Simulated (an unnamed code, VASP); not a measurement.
# The cost of calculations on Ir10

The system is an interface cell of composition Ir10. A relaxation of the atoms and part of the cell at the r²SCAN level (10 atoms, 14×14×5 k mesh) needed 6.2 min in the unnamed code, on 4 threads of an Intel Xeon 6975P-C (Granite Rapids).

Starting cell: 10 atoms, edges of 2.719, 4.709 and 12.074 Å, angles of 90°, 90° and 106.8°. Relaxation of the atoms and part of the cell, run with the unnamed code. Further output: fields on a grid. Settings: plane waves to 500 eV with PAW (an earlier set); a 14×14×5 k mesh; no spin polarisation. r²SCAN took 6.2 min on 4 threads of an Intel Xeon 6975P-C (Granite Rapids). Result: no gap.

Another structure of this composition: 10 atoms, edges of 2.737, 4.740 and 11.910 Å, angles of 90°, 90° and 106.8°. Single point with forces, stress and fields on a grid, computed with VASP 6.6.1. Settings: plane waves to 400 eV with PAW (Ir); a 14×14×5 k mesh; no spin polarisation; PBE. Result: no gap, largest force 0.017 eV/Å.

The r²SCAN run was launched with `dft run input.yaml --threads 4 --pin off --max-ram 10240MiB --backend cpu --events-out ev --progress --plain --runs-dir out`.

Times are wall-clock times, each measured once on a host shared with other jobs, which makes it rough. The times of the unnamed code are those of a development build of December 2026. The results hold for the settings shown, and need not be converged.
